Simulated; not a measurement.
# How long does HSE06 take for La36CO54?

The system is a supercell of composition La36CO54. A run at the HSE06 level (91 atoms, 1×1×1 k mesh) needed 29 s, on one NVIDIA H100 GPU and 5 threads of an AMD EPYC 7R13 (Zen 3). Every run below took under a minute.

Cell: 91 atoms, edges of 11.822, 11.822 and 12.376 Å, angles of 90°, 90° and 120°, 16.46 Å³ per atom. Single points with forces, run with an electronic-structure code. Settings: no spin polarisation. Each one ran with one NVIDIA H100 GPU and 5 threads of an AMD EPYC 7R13 (Zen 3).

| Method | Basis | k mesh | Gap (eV) | Largest force (eV/Å) | Wall time |
| --- | --- | --- | --- | --- | --- |
| PBE | PAW (an earlier set), 420 eV | 1×1×1 shifted | 1.67 | 0.046 | 4.3 s |
| r²SCAN | PAW (an earlier set), 500 eV | 1×1×1 | 1.80 | 0.078 | 6.0 s |
| HSE06 | PAW (an earlier set), 420 eV | 1×1×1 | 2.50 | 0.385 | 29 s |

No ratio to PBE is drawn for r²SCAN or HSE06, since the runs differ in settings.

Times are wall-clock times, each measured once on a shared host, where other jobs can slow it. Other jobs may have used the GPU too. The program was a development build of December 2026, and later builds may differ in speed. Gaps lie between the cell's highest filled and lowest empty level on the k mesh. Results belong to these settings; their convergence is not shown here.
